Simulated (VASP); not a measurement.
# How long does r²SCAN take for Mn?

The system is a periodic cell of composition Mn. A run at the r²SCAN level (2 atoms, 3×3×3 k mesh) needed 55 s in VASP, with 1 MPI rank on an AMD EPYC 9R45 (Zen 5). Every run below took under a minute.

Cell: 2 atoms, edges of 3.728, 3.638 and 3.639 Å, angles of 60.9°, 61.1° and 62.2°, 17.98 Å³ per atom. Single points with forces, stress and populations, computed with VASP 6.6.1. Settings: a 3×3×3 k mesh; spin-polarised. Each one ran with 1 MPI rank on an AMD EPYC 9R45 (Zen 5).

| Method | Basis | Pressure (GPa) | Largest force (eV/Å) | Wall time | Notes |
| --- | --- | --- | --- | --- | --- |
| PBE | PAW (Mn_pv), 500 eV | −4.3 | 1.170 | 12 s |  |
| r²SCAN | PAW (Mn_pv), 550 eV | 5.1 | 1.479 | 55 s | also fields on a grid |

No ratio is drawn from the two times, since the runs differ in settings. The forces show that the atoms are well away from equilibrium. The time of r²SCAN includes a first step with PBE, which took 12 s.

Each step of the r²SCAN run was launched with `mpirun -np 1 vasp_std > vasp.out`.

Each time is the wall time of a single run on a shared host, where other jobs can slow it. The 3×3×3 mesh is coarse, and a denser one would cost more. The results hold for the settings shown, and need not be converged.
